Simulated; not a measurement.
# The cost of calculations on AlPH4S

AlPH4S has 7 atoms, and is taken here as neutral and with spin multiplicity 1. A run at the r²SCAN-D4/def2-SVP level (74 basis functions) finished in 2.7 s, on 1 thread of an Intel Xeon at 2.5 GHz (Skylake/Cascade Lake).

Neighbour distances: Al–S 2.22 Å, S–H 1.33 Å, P–H 1.39 to 1.42 Å. No bond of normal length joins AlHS and PH3, which come within 2.54 Å. Single points, computed with an electronic-structure code. Hardware for each run: 1 thread of an Intel Xeon at 2.5 GHz (Skylake/Cascade Lake).

| Method | Basis | Energy (hartree) | Wall time | Notes |
| --- | --- | --- | --- | --- |
| r²SCAN-D4 | def2-SVP (74 functions) | −983.97905 | 2.7 s | no search from other starts |
| HF | STO-3G (31 functions) | −971.37930 | 0.35 s |  |

No cost ratio is given, since the runs differ in settings.

The r²SCAN-D4/def2-SVP run was launched with `dft run input.yaml --threads 1 --pin off --max-ram 2610MiB --events-out events.jsonl --progress --plain --runs-dir runs`.

Times are wall-clock times, each measured once on a shared host, where other jobs can slow it. The program was a development build of December 2026, and later builds may differ in speed. Unless noted, its times include a search for a lower state from other starts. The results hold for the settings shown, and need not be converged.
